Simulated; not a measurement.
# What HF and r²SCAN cost for CH3CaGa

CH3CaGa (SMILES [CH2]1[CaH-][Ga+]1) has 6 atoms, and is taken here as neutral and with spin multiplicity 3, which need not be its ground state. A run at the r²SCAN-D4/def2-SVP level (85 basis functions) needed 4.2 s, on 2 threads of an Arm Neoverse V1.

Neighbour distances include: Ca–Ga 3.06 Å, Ga–C 2.07 Å, Ca–C 2.60 Å, Ca–H 2.56 Å. Single points, computed with an electronic-structure code. Settings: unrestricted. Each run used 2 threads of an Arm Neoverse V1.
- r²SCAN-D4 (def2-SVP, 85 functions; no search from other starts): 4.2 s; energy −2641.81592 hartree
- HF (STO-3G, 39 functions): 5.4 s; energy −2609.97501 hartree

No cost ratio is given, since the runs differ in settings. ⟨S²⟩ of the unrestricted determinant reaches 2.95, against 2.00 for a pure spin state.

The r²SCAN-D4/def2-SVP run was launched with `dft run input.yaml --threads 2 --pin off --max-ram 4350MiB --events-out events.jsonl --progress --plain --runs-dir runs`.

Each time is the wall time of a single run on a shared host, where other jobs can slow it. The times of the program are those of a development build of December 2026. Unless noted, its times include a search for a lower state from other starts. The results hold for the settings shown, and need not be converged.
